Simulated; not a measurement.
# What PBE and B3LYP cost for AlSiH4SF

AlSiH4SF (SMILES F[SiH]([AlH2])S) has 8 atoms, and is taken here as neutral and with spin multiplicity 1. A geometry optimisation at the B3LYP-D4/def2-SVP level (88 basis functions) needed 53 s, on 1 thread of an Arm Neoverse V1. Every run below took under a minute.

Neighbour distances at the start include: Si–S 2.20 Å, Al–Si 2.37 Å, Si–F 1.67 Å, S–H 1.43 Å. Geometry optimisations, run with an electronic-structure code. Settings: def2-SVP (88 functions).
- PBE-D4: 30 s on 2 threads of an Arm Neoverse V2; energy −1031.49824 hartree, dipole 0.27 D
- B3LYP-D4: 53 s on 1 thread of an Arm Neoverse V1; energy −1032.11995 hartree, dipole 1.54 D

No cost ratio is given, since the runs differ in hardware and settings.

The B3LYP-D4 run was launched with `dft run input.yaml --threads 1 --pin off --max-ram 2048MiB --backend cpu --events-out ev --progress --plain --runs-dir out`.

Times are wall-clock times, each measured once on a shared host, where other jobs can slow it. The program was a development build of December 2026, and later builds may differ in speed. Unless noted, its times include a search for a lower state from other starts. The results hold for the settings shown, and need not be converged.
